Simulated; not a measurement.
# Nb2AlB5: results and run times by method

The system is a crystal of composition Nb2AlB5. A run at the r²SCAN level (8 atoms, 12×12×12 k mesh) finished in 24 s, on 1 thread of an Intel Xeon 6975P-C (Granite Rapids). Every run below took under five minutes.

Cell: 8 atoms, space group R-3m, edges of 9.710 Å, angles of 18.3°, 9.82 Å³ per atom. Single points with forces and stress, run with an electronic-structure code. Settings: a 12×12×12 k mesh; no spin polarisation. Each run used 1 thread of an Intel Xeon 6975P-C (Granite Rapids).

| Method | Basis | Gap (eV) | Pressure (GPa) | Largest force (eV/Å) | Wall time | Notes |
| --- | --- | --- | --- | --- | --- | --- |
| PBE | PAW, 420 eV | none | 0.0 | 0.001 | 2.0 min | also bands on a path, DOS, Bader charges, populations and fields on a grid |
| r²SCAN | PAW, 500 eV | none | −1.6 | 0.122 | 24 s |  |

No cost ratio is given, since the runs differ in settings.

The r²SCAN run was launched with `dft run input.yaml --threads 1 --pin off --max-ram 2560MiB --backend cpu --events-out ev --progress --plain --runs-dir out`.

Times are wall-clock times, each measured once on a host shared with other jobs, which makes it rough. The times of the program are those of a development build of December 2026. The results hold for the settings shown, and need not be converged.
